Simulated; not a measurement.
SiO2: results and run times by method

The system is a periodic cell of composition SiO2. A run at the r²SCAN level (36 atoms, 3×3×3 k mesh) took 2.4 min, on 1 thread of an Arm Neoverse V1.

Cell: 36 atoms, space group P4_32_12, edges of 7.526, 7.526 and 8.684 Å, angles of 90°, 13.66 Å³ per atom. Single points with forces, stress, populations and field gradients, computed with an electronic-structure code. Settings: a 3×3×3 k mesh; no spin polarisation. Each run used 1 thread of an Arm Neoverse V1.

Method  Basis        Gap (eV)  Pressure (GPa)  Largest force (eV/Å)  Wall time
PBE     PAW, 420 eV  5.81      5.0             0.276                 71 s
r²SCAN  PAW, 500 eV  6.38      0.1             0.032                 2.4 min

No cost ratio is given, since the runs differ in settings.

The r²SCAN run was launched with:
    dft run input.yaml --threads 1 --pin off --max-ram 2560MiB --backend cpu --events-out ev --progress --plain --runs-dir out

Times are wall-clock times, each measured once on a shared host, where other jobs can slow it. The program was a development build of December 2026, and later builds may differ in speed. Gaps are read on the k mesh, which can miss the band edges. Results belong to these settings; their convergence is not shown here.
